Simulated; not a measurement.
The cost of calculations on C4H6BFGe

C4H6BFGe (SMILES FC1=CBC=[C]1[GeH3]) has 13 atoms, and is taken here as neutral and with spin multiplicity 1. A run at the r²SCAN-D4/def2-SVP level (146 basis functions) took 5.4 s, on 2 threads of an Arm Neoverse V1.

Neighbour distances include: Ge–C 1.94 Å, C–F 1.34 Å, C–C 1.33 to 1.49 Å, B–C 1.56 to 1.59 Å. Single points, computed with an electronic-structure code. Each one ran with 2 threads of an Arm Neoverse V1.

Method     Basis                     Energy (hartree)  HOMO–LUMO gap (eV)  Wall time  Notes
r²SCAN-D4  def2-SVP (146 functions)  −2357.02657       2.05                5.4 s      no search from other starts
HF         STO-3G (54 functions)     −2327.23747       –                   0.48 s

No ratio is drawn from the two times, since the runs differ in settings.

The r²SCAN-D4/def2-SVP run was launched with:
    dft run input.yaml --threads 2 --pin off --max-ram 5220MiB --events-out events.jsonl --progress --plain --runs-dir runs

Times are wall-clock times, each measured once on a host shared with other jobs, which makes it rough. The times of the program are those of a development build of December 2026. Unless noted, its times include a search for a lower state from other starts. The results hold for the settings shown, and need not be converged.
